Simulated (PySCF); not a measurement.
C3H2F3NO at 2 levels of theory: results, times and hardware

C3H2F3NO (SMILES N#CCOC(F)(F)F) has 10 atoms, and is taken here as neutral and with spin multiplicity 1. An NMR calculation at the PBE0/pcSseg-1 level (146 basis functions) needed 11 s in PySCF, on 1 thread of an Arm Neoverse V2. Every run below took under a minute.

Neighbour distances include: C–F 1.32 to 1.35 Å, C–O 1.32 to 1.43 Å, C–N 1.14 Å, C–C 1.45 Å. NMR calculations with field gradients, computed with PySCF 2.14.0 (with in-house routines). Settings: pcSseg-1 (146 functions); density fitting. Each one ran with 1 thread of an Arm Neoverse V2.

Method  Mean C shielding (ppm)  Mean H shielding (ppm)  HOMO–LUMO gap (eV)  Wall time
PBE0    86.0                    26.99                   9.68                11 s
ωB97X   88.3                    27.16                   14.51               15 s

No ratio is drawn from the two times, since the runs differ in settings.

Each time is the wall time of a single run on a shared host, where other jobs can slow it. The results hold for the settings shown, and need not be converged.
